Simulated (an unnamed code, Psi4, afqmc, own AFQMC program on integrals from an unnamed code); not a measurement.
# Timings for CH4FSi: PBE, CCSD(T) and more

CH4FSi has 7 atoms, and is taken here as neutral and with spin multiplicity 2. A run at the CCSD(T)/def2-QZVPP level (304 basis functions) finished in 20 s in the unnamed code, on one NVIDIA H100 GPU and 1 thread of an AMD EPYC 7R13 (Zen 3).

Neighbour distances: Si–F 1.64 Å, Si–C 1.87 Å, Si–H 1.50 Å, C–H 1.10 Å. Single points, run with the unnamed code. Settings: unrestricted. Each one ran with one NVIDIA H100 GPU and 1 thread of an AMD EPYC 7R13 (Zen 3).

| Method | Basis | Energy (hartree) | Correlation energy (hartree) | Wall time | Notes |
| --- | --- | --- | --- | --- | --- |
| PBE | def2-TZVP (123 functions) | −429.62891 | – | 2.2 s |  |
| r²SCAN | def2-TZVP (123 functions) | −429.84242 | – | 2.7 s |  |
| B3LYP | def2-TZVP (123 functions) | −429.96033 | – | 2.4 s |  |
| PBE0 | def2-TZVP (123 functions) | −429.66505 | – | 2.8 s |  |
| ωB97M-V | def2-TZVP (123 functions) | −429.85568 | – | 4.6 s |  |
| B2PLYP | def2-TZVP (123 functions) | −429.71742 | – | 2.9 s | 7 frozen orbitals |
| CCSD(T) | def2-TZVPP (160 functions) | −429.24771 | −0.57728 | 7.0 s | 7 frozen orbitals |
| CCSD(T) | def2-QZVPP (304 functions) | −429.30532 | −0.61865 | 20 s | 7 frozen orbitals |
| CCSDT(Q) | def2-SVP (66 functions) | −428.84304 | −0.45516 | 49 s | 7 frozen orbitals |

No ratio to PBE/def2-TZVP is drawn for the higher levels, because of different settings or searches for a lower state.

Neighbour distances: Si–F 1.64 Å, Si–C 1.87 Å, Si–H 1.50 Å, C–H 1.10 Å. Single points, computed with the unnamed code. Settings: def2-SVP (66 functions); unrestricted. Hardware for each run: 1 thread of an Arm Neoverse V1.

| Method | Energy (hartree) | Correlation energy (hartree) | Wall time | Notes |
| --- | --- | --- | --- | --- |
| PBE | −429.34838 | – | 2.0 s |  |
| HF | −428.38788 | – | 0.60 s |  |
| MP2 | −428.80045 | −0.41257 | 0.70 s | 7 frozen orbitals |
| RPA@PBE | −429.04098 | −0.68301 | 2.7 s | 7 frozen orbitals |

No ratio to PBE is drawn for MP2 or RPA@PBE, because of searches for a lower state.

Neighbour distances: Si–F 1.64 Å, Si–C 1.87 Å, Si–H 1.50 Å, C–H 1.10 Å. Single point, computed with afqmc (an in-house AFQMC program). Settings: def2-SVP (66 functions); unrestricted; 19 correlated electrons; integrals made beforehand. AFQMC/CISD (phaseless, with the CISD trial state; statistical error 0.16 millihartree) result: energy −428.84299 hartree.

Another geometry was used too. Neighbour distances: Si–F 1.61 Å, Si–C 1.86 Å, Si–H 1.49 Å, C–H 1.09 Å. Single points, computed with Psi4 1.11. Settings: unrestricted.

| Method | Basis | Energy (hartree) | Correlation energy (hartree) | Dipole (D) | Notes |
| --- | --- | --- | --- | --- | --- |
| mPWPW-D4 | heavy-aug-cc-pVTZ (198 functions) | −430.54916 | – | 1.71 | DKH3; density fitting |
| r²SCAN | aug-cc-pVDZ (109 functions) | −429.77786 | – | 1.75 | also forces |
| ωB97M-V | aug-cc-pVDZ (109 functions) | −429.79285 | – | 1.79 |  |
| DSD-PBEP86 | aug-cc-pVDZ (109 functions) | −429.34192 | – | – | 7 frozen orbitals; density fitting for correlation |
| MP2 | aug-cc-pVDZ (109 functions) | −429.05131 | −0.44290 | – | 7 frozen orbitals |
| MP3 | aug-cc-pVDZ (109 functions) | −429.07523 | −0.46682 | – | 7 frozen orbitals |
| CCSD(T) | def2-SVP (66 functions) | −428.84054 | −0.45246 | – | 7 frozen orbitals |

No ratio to mPWPW-D4/heavy-aug-cc-pVTZ is drawn for the higher levels, since the runs differ in hardware and settings.

The CCSD(T)/def2-QZVPP run was launched with `dft run in.yaml --threads 1 --pin off --events-out ev --progress --plain --max-ram 24576MiB --backend cuda --devices 0, --max-vram 18GiB`.

Times are wall-clock times, each measured once on a shared host, where other jobs can slow it. Other jobs may have used the GPU too. The unnamed code was a development build of December 2026, and later builds may differ in speed. Unless noted, its times include a search for a lower state from other starts. The results hold for the settings shown, and need not be converged.
